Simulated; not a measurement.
C3H6GeN2S: results and run times by method

C3H6GeN2S (SMILES Sn1ccn[c]1[GeH3]) has 13 atoms, and is taken here as neutral and with spin multiplicity 1. A run at the CCSD(T)/def2-SVP level (150 basis functions) finished in 2.0 min, on 2 threads of an Intel Xeon at 2.5 GHz (Skylake/Cascade Lake).

Neighbour distances include: Ge–C 1.95 Å, N–S 1.73 Å, C–N 1.33 to 1.39 Å, C–C 1.38 Å. Single points, computed with an electronic-structure code. Each run used 2 threads of an Intel Xeon at 2.5 GHz (Skylake/Cascade Lake).

Method   Basis                       Energy (hartree)  Correlation energy (hartree)  Wall time  Notes
MP2      def2-TZVPP (329 functions)  −2700.25648       −1.31634                      45 s       19 frozen orbitals
CCSD(T)  def2-SVP (150 functions)    −2699.45423       −1.16939                      2.0 min    19 frozen orbitals

No ratio is drawn from the two times, since the runs differ in settings.

Another geometry was used too. Neighbour distances include: Ge–C 1.92 Å, N–S 1.70 Å, C–N 1.30 to 1.37 Å, C–C 1.36 Å. Single point, run with an electronic-structure code. Settings: def2-SVP (150 functions); no search from other starts. r²SCAN-D4 took 6.9 s on 2 threads of an Intel Xeon at 2.5 GHz (Skylake/Cascade Lake). Result: energy −2701.87787 hartree, HOMO–LUMO gap 4.84 eV.

The CCSD(T)/def2-SVP run was launched with:
    dft run input.yaml --threads 2 --pin off --max-ram 5220MiB --events-out events.jsonl --progress --plain --runs-dir runs

Each time is the wall time of a single run on a host shared with other jobs, which makes it rough. The times of the program are those of a development build of December 2026. Unless noted, its times include a search for a lower state from other starts. Results belong to these settings; their convergence is not shown here.
